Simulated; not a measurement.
Timings for CrAl31P32: PBEsol and HSE06

The system is a supercell of composition CrAl31P32 with a charge of +2 per cell. A run at the HSE06 level (64 atoms, 1×1×1 shifted k mesh) took 55 s, on one NVIDIA GB300 GPU and 8 threads of an Arm Neoverse V2. Every run below took under a minute.

Cell: 64 atoms, edges of 10.940 Å, angles of 90°, 20.46 Å³ per atom. Single point with forces, populations and analysis of states, run with an electronic-structure code. Settings: plane waves to 420 eV with PAW; a 1×1×1 shifted k mesh; spin-polarised; symmetry off. HSE06 took 55 s on one NVIDIA GB300 GPU and 8 threads of an Arm Neoverse V2. Result: largest force 0.871 eV/Å.

At one k point in this cell, the results of HSE06 may be off. The forces show that the atoms are well away from equilibrium.

Starting cell: 64 atoms, edges of 10.940 Å, angles of 90°, 20.46 Å³ per atom. Its atoms' positions may differ from those above. Relaxation of the atoms, computed with an electronic-structure code. Further output: populations. Settings: plane waves to 420 eV with PAW; a 1×1×1 shifted k mesh; spin-polarised; symmetry off. PBEsol took 9.9 s on one NVIDIA GB300 GPU and 8 threads of an Arm Neoverse V2. Result: no gap, net moment 1.00 μB.

The HSE06 run was launched with:
    dft run in.yaml --threads 8 --pin off --max-ram 118750MiB --runs-dir r --events-out ev --progress --plain --backend cuda --devices 0,

Times are wall-clock times, each measured once on a host shared with other jobs, which makes it rough. Other jobs may have used the GPU too. The times of the program are those of a development build of December 2026. With spin, its times can include a search for a lower state. The 1×1×1 mesh is coarse, and a denser one would cost more. The results hold for the settings shown, and need not be converged.
